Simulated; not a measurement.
# The cost of calculations on GaGeNH3F

GaGeNH3F has 7 atoms, and is taken here as neutral and with spin multiplicity 3, which need not be its ground state. A run at the PBE0/def2-TZVPD level (212 basis functions) finished in 22 s, on 2 threads of an Intel Xeon 6975P-C (Granite Rapids). Every run below took under a minute.

Neighbour distances include: Ga–Ge 2.95 Å, Ge–F 1.92 Å, Ga–F 2.04 Å, Ge–N 1.78 Å. Single point, computed with an electronic-structure code. Settings: def2-TZVPD (212 functions); unrestricted. PBE0 took 22 s on 2 threads of an Intel Xeon 6975P-C (Granite Rapids). Result: energy −4157.59102 hartree.

Neighbour distances include: Ga–Ge 2.95 Å, Ge–F 1.92 Å, Ga–F 2.04 Å, Ge–N 1.78 Å. Single point, run with an electronic-structure code. Settings: def2-SVP (107 functions); unrestricted; no search from other starts. r²SCAN-D4 took 2.5 s on 2 threads of an Intel Xeon 6975P-C (Granite Rapids). Result: energy −4157.48719 hartree.

The PBE0/def2-TZVPD run was launched with `dft run input.yaml --threads 2 --pin off --max-ram 4350MiB --events-out events.jsonl --progress --plain --runs-dir runs`.

Each time is the wall time of a single run on a host shared with other jobs, which makes it rough. The program was a development build of December 2026, and later builds may differ in speed. Unless noted, its times include a search for a lower state from other starts. Results belong to these settings; their convergence is not shown here.
